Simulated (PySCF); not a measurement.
# What r²SCAN and CAM-B3LYP cost for YbSF

YbSF has 3 atoms, and is taken here with a charge of −1 and with spin multiplicity 1. A run at the CAM-B3LYP level (63 basis functions) needed 2.3 s in PySCF, on 2 threads of an Arm Neoverse V2, building on an earlier run. Every run below took under ten seconds.

Neighbour distances: Yb–S 2.56 Å, Yb–F 2.15 Å. Single points with forces, computed with PySCF 2.14.0. Settings: Yb lcecp-0-SVP with ECP60, S def2-SVP, F def2-SVP (63 functions); density fitting; 14 f electrons in the core, outside the multiplicity; started from an earlier run. Each one ran with 2 threads of an Arm Neoverse V2.
- r²SCAN: 2.2 s; energy −530.89308 hartree, HOMO–LUMO gap 1.27 eV
- CAM-B3LYP: 2.3 s; energy −530.89603 hartree, HOMO–LUMO gap 4.08 eV

No cost ratio is given, because of a start from an earlier run. The highest filled level lies above zero in at least one run, where the extra charge is then held only by the finite basis.

The CAM-B3LYP run was launched with `OMP_NUM_THREADS=2 python run.py`.

Each time is the wall time of a single run on a shared host, where other jobs can slow it. The results hold for the settings shown, and need not be converged.
